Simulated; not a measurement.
C2H2SiZn2 at 2 levels of theory: results, times and hardware

C2H2SiZn2 has 7 atoms, and is taken here as neutral and with spin multiplicity 1. A run at the r²SCAN-D4/def2-SVP level (118 basis functions) finished in 2.5 s, on 2 threads of an Arm Neoverse V2. Every run below took under ten seconds.

Neighbour distances include: Zn–Si 2.47 Å, Si–C 1.89 Å, C–C 1.21 Å, Si–H 1.54 Å. Single points, computed with an electronic-structure code. Each one ran with 2 threads of an Arm Neoverse V2.

Method     Basis                     Energy (hartree)  Wall time  Notes
r²SCAN-D4  def2-SVP (118 functions)  −3924.81298       2.5 s      no search from other starts
HF         STO-3G (57 functions)     −3875.87553       4.5 s

No ratio is drawn from the two times, since the runs differ in settings.

The r²SCAN-D4/def2-SVP run was launched with:
    dft run input.yaml --threads 2 --pin off --max-ram 4350MiB --events-out events.jsonl --progress --plain --runs-dir runs

Each time is the wall time of a single run on a shared host, where other jobs can slow it. The times of the program are those of a development build of December 2026. Unless noted, its times include a search for a lower state from other starts. Results belong to these settings; their convergence is not shown here.
